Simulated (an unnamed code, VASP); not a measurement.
# LiSn3 at 3 levels of theory: results, times and hardware

The system is a crystal of composition LiSn3.

Starting cell: 4 atoms, space group Pm-3m, edges of 4.598 Å, angles of 90°, 24.30 Å³ per atom. Relaxations of cell and atoms, run with the unnamed code. Settings: a 10×10×10 k mesh; no spin polarisation.

| Method | Basis | Relaxed volume (Å³/atom) | Gap (eV) | Wall time | Hardware | Notes |
| --- | --- | --- | --- | --- | --- | --- |
| PBE | PAW, 420 eV | 25.29 | none | 52 s | 1 thread, Intel Xeon Platinum 8259CL (Cascade Lake) | also fields on a grid |
| r²SCAN | PAW, 500 eV | 24.63 | none | 61 s | 1 thread, Intel Xeon Platinum 8488C (Sapphire Rapids) |  |

No cost ratio is given, since the runs differ in hardware and settings.

Another cell: 4 atoms, space group Pm-3m, edges of 4.430 Å, angles of 90°, 21.73 Å³ per atom. Single point, computed with VASP 6.6.1. Settings: plane waves to 650 eV with PAW (Li_sv, Sn_d); a 3×3×3 k mesh; no spin polarisation. HSE06 result: no gap, pressure 7.6 GPa.

Each step of the HSE06 run was launched with `mpirun -np 1 vasp_std > vasp.out`.

Times are wall-clock times, each measured once on a shared host, where other jobs can slow it. The unnamed code was a development build of December 2026, and later builds may differ in speed. The 3×3×3 mesh is coarse, and a denser one would cost more. The results hold for the settings shown, and need not be converged.
